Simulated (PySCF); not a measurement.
C4H5FO at 3 levels of theory: results, times and hardware

C4H5FO (SMILES OC1CC=C1F) has 11 atoms, and is taken here as neutral and with spin multiplicity 1. An NMR calculation at the PBE0/pcSseg-1 level (127 basis functions) finished in 11 s in PySCF, on 1 thread of an Arm Neoverse V1. Every run below took under a minute.

Neighbour distances include: C–F 1.34 Å, C–O 1.40 Å, C–C 1.32 to 1.56 Å, O–H 0.96 Å. NMR calculations, computed with PySCF 2.14.0 (with in-house routines). Settings: density fitting. Each run used 1 thread of an Arm Neoverse V1.

Method   Basis                         Mean C shielding (ppm)  Mean H shielding (ppm)  HOMO–LUMO gap (eV)  Wall time  Notes
LDA      ANO-RCC-VDZP (109 functions)  92.4                    27.96                   5.30                44 s       also field gradients
PBE0     pcSseg-1 (127 functions)      89.6                    28.49                   7.70                11 s
ωB97X-D  pcSseg-1 (127 functions)      89.4                    28.62                   11.41               14 s       also field gradients

No ratio to LDA/ANO-RCC-VDZP is drawn for PBE0/pcSseg-1 or ωB97X-D/pcSseg-1, since the runs differ in settings.

Times are wall-clock times, each measured once on a host shared with other jobs, which makes it rough. Results belong to these settings; their convergence is not shown here.
